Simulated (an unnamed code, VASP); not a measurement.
# Timings for CoC2H2O2: r²SCAN

The system is a crystal of composition CoC2H2O2. A run at the r²SCAN+U level (7 atoms, 10×10×1 k mesh) needed 1.8 h in VASP, with 1 MPI rank on an AMD EPYC (Zen 5).

Cell: 7 atoms, space group P3m1, edges of 2.644, 2.644 and 27.807 Å, angles of 90°, 90° and 120°, 24.06 Å³ per atom. Single point with forces, stress, populations and fields on a grid, computed with VASP 6.6.1. Settings: plane waves to 660 eV with PAW (C, Co, H, O); a 10×10×1 k mesh; spin-polarised; symmetry off. r²SCAN+U (U = 3.74 eV on Co) took 1.8 h with 1 MPI rank on an AMD EPYC (Zen 5). Result: no gap, largest force 1.835 eV/Å, net moment 2.88 μB.

The forces show that the atoms are well away from equilibrium. The time of r²SCAN+U includes a first step with PBE, which took 22 min.

Another cell: 7 atoms, space group P3m1, edges of 2.665, 2.665 and 28.329 Å, angles of 90°, 90° and 120°, 24.89 Å³ per atom. Single point with forces and stress, run with the unnamed code. Settings: plane waves to 420 eV with PAW; an 8×8×1 k mesh; no spin polarisation; PBEsol. Result: no gap, pressure −0.2 GPa, largest force 3.021 eV/Å.

The forces show that the atoms are well away from equilibrium.

Each step of the r²SCAN+U run was launched with `mpirun -np 1 vasp_std > vasp.out`.

Times are wall-clock times, each measured once on a shared host, where other jobs can slow it. The unnamed code was a development build of December 2026. The results hold for the settings shown, and need not be converged.
